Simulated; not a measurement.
Mg31S33: results and run times by method

The system is a supercell of composition Mg31S33 with a charge of +1 per cell. A run at the HSE06 level (64 atoms, 1×1×1 shifted k mesh) finished in 24 s, on one NVIDIA GB200 GPU and 8 threads of an Arm Neoverse V2.

Cell: 64 atoms, edges of 10.364 Å, angles of 90°, 17.39 Å³ per atom. Single point with forces, populations and analysis of states, run with an electronic-structure code. Settings: plane waves to 420 eV with PAW; a 1×1×1 shifted k mesh; spin-polarised; symmetry off. HSE06 took 24 s on one NVIDIA GB200 GPU and 8 threads of an Arm Neoverse V2. Result: largest force 0.550 eV/Å.

At one k point in this cell, the results of HSE06 may be off. The forces show that the atoms are well away from equilibrium.

Starting cell: 64 atoms, edges of 10.364 Å, angles of 90°, 17.39 Å³ per atom. Its atoms' positions may differ from those above. Relaxation of the atoms, computed with an electronic-structure code. Further output: populations. Settings: plane waves to 420 eV with PAW; a 1×1×1 shifted k mesh; spin-polarised; symmetry off. PBEsol took 7.1 s on one NVIDIA GB200 GPU and 8 threads of an Arm Neoverse V2. Result: gap 0.47 eV, net moment 1.00 μB.

The HSE06 run was launched with:
    dft run in.yaml --threads 8 --pin off --max-ram 118750MiB --runs-dir r --events-out ev --progress --plain --backend cuda --devices 0, --max-vram 170GiB

Times are wall-clock times, each measured once on a host shared with other jobs, which makes it rough. Other jobs may have used the GPU too. The times of the program are those of a development build of December 2026. With spin, its times can include a search for a lower state. Gaps lie between the cell's highest filled and lowest empty level on the k mesh. The results hold for the settings shown, and need not be converged.
